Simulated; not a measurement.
# The cost of calculations on C2H10GaOP

C2H10GaOP has 15 atoms, and is taken here with a charge of +1 and with spin multiplicity 2. A run at the MP2/def2-QZVPP level (630 basis functions) took 3.3 min, on one NVIDIA H100 GPU and 2 threads of an AMD EPYC 7R13 (Zen 3).

Neighbour distances include: Ga–P 2.67 Å, Ga–O 1.83 Å, Ga–C 1.97 to 1.98 Å, P–H 1.41 to 1.42 Å. Single points, run with an electronic-structure code. Settings: unrestricted. Hardware for each run: one NVIDIA H100 GPU and 2 threads of an AMD EPYC 7R13 (Zen 3).

| Method | Basis | Energy (hartree) | Correlation energy (hartree) | Wall time | Notes |
| --- | --- | --- | --- | --- | --- |
| PBE-D4 | def2-TZVPP (323 functions) | −2422.80634 | – | 72 s |  |
| r²SCAN-D4 | def2-TZVPP (323 functions) | −2423.32571 | – | 2.0 min |  |
| B3LYP-D4 | def2-TZVPP (323 functions) | −2423.53971 | – | 62 s |  |
| PBE0-D4 | def2-TZVPP (323 functions) | −2422.87981 | – | 54 s |  |
| ωB97M-V | def2-TZVPP (323 functions) | −2423.21232 | – | 59 s |  |
| B2PLYP | def2-TZVPP (323 functions) | −2422.81241 | – | 50 s | 17 frozen orbitals |
| MP2 | def2-TZVPP (323 functions) | −2421.15376 | −0.94902 | 86 s | 17 frozen orbitals |
| MP2 | def2-QZVPP (630 functions) | −2421.51078 | −1.24806 | 3.3 min | 17 frozen orbitals |

No ratio to PBE-D4/def2-TZVPP is drawn for the higher levels, because of different settings or searches for a lower state. A busy host probably lengthened these runs.

The MP2/def2-QZVPP run was launched with `dft run in.yaml --threads 2 --pin off --events-out ev --progress --plain --max-ram 32768MiB --backend cuda --devices 0, --max-vram 18GiB`.

Each time is the wall time of a single run on a host shared with other jobs, which makes it rough. Other jobs may have used the GPU too. The program was a development build of December 2026, and later builds may differ in speed. Unless noted, its times include a search for a lower state from other starts. The results hold for the settings shown, and need not be converged.
